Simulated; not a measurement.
# Y3AlN4: results and run times by method

The system is a crystal of composition Y3AlN4. A run at the HSE06 level (8 atoms, 4×4×2 k mesh) needed 82 s, on 4 threads of an Arm Neoverse V1. Every run below took under five minutes.

Cell: 8 atoms, space group Pm, edges of 5.091, 3.725 and 6.610 Å, angles of 90°, 15.67 Å³ per atom. Single points with forces, stress and bands on a path, computed with an electronic-structure code. Settings: no spin polarisation. Each run used 4 threads of an Arm Neoverse V1.

| Method | Basis | k mesh | Gap (eV) | Pressure (GPa) | Largest force (eV/Å) | Wall time | Notes |
| --- | --- | --- | --- | --- | --- | --- | --- |
| PBE | PAW, 420 eV | 6×8×4 | 1.81 | 1.4 | 0.220 | 14 s |  |
| r²SCAN | PAW, 500 eV | 6×8×4 | 2.21 | 0.0 | 0.002 | 21 s |  |
| HSE06 | PAW, 420 eV | 4×4×2 | 2.81 | −1.1 | 0.121 | 82 s | also fields on a grid |
| PBE0 | PAW, 420 eV | 4×4×2 | 3.50 | −1.0 | 0.116 | 88 s | also fields on a grid |

No ratio to PBE is drawn for r²SCAN, HSE06 or PBE0, since the runs differ in settings.

Starting cell: 8 atoms, space group Pm, edges of 5.142, 3.732 and 6.611 Å, angles of 90°, 89.9° and 90°, 15.86 Å³ per atom. Relaxation of cell and atoms, run with an electronic-structure code. Settings: plane waves to 500 eV with PAW; a 4×6×4 k mesh; no spin polarisation. r²SCAN took 59 s on 4 threads of an Arm Neoverse V1. Result: relaxed volume 15.67 Å³/atom, gap 2.21 eV.

The HSE06 run was launched with `dft run input.yaml --threads 4 --pin off --max-ram 6451MiB --backend cpu --events-out ev --progress --plain --runs-dir out`.

Times are wall-clock times, each measured once on a host shared with other jobs, which makes it rough. The program was a development build of December 2026, and later builds may differ in speed. Gaps are read on the k mesh, which can miss the band edges. Results belong to these settings; their convergence is not shown here.
